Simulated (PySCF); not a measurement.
How long does TPSS take for C2H6Eu?

C2H6Eu has 9 atoms, and is taken here as neutral and with spin multiplicity 1. A run at the TPSS level (89 basis functions) took 6.3 s in PySCF, on 2 threads of an Arm Neoverse V2, building on an earlier run. Every run below took under ten seconds.

Neighbour distances: Eu–C 2.54 Å, C–H 1.11 Å. Single points with forces, computed with PySCF 2.14.0. Settings: Eu lcecp-0-SVP with ECP53, C def2-SVP, H def2-SVP (89 functions); density fitting; 7 f electrons in the core, outside the multiplicity; started from an earlier run. Each one ran with 2 threads of an Arm Neoverse V2.

Method  Energy (hartree)  HOMO–LUMO gap (eV)  Dipole (D)  Wall time
PBE     −108.96545        1.87                5.40        4.2 s
TPSS    −109.10622        2.03                5.86        6.3 s

No ratio is drawn from the two times, because of a start from an earlier run.

The TPSS run was launched with:
    OMP_NUM_THREADS=2 python run.py

Each time is the wall time of a single run on a host shared with other jobs, which makes it rough. Results belong to these settings; their convergence is not shown here.
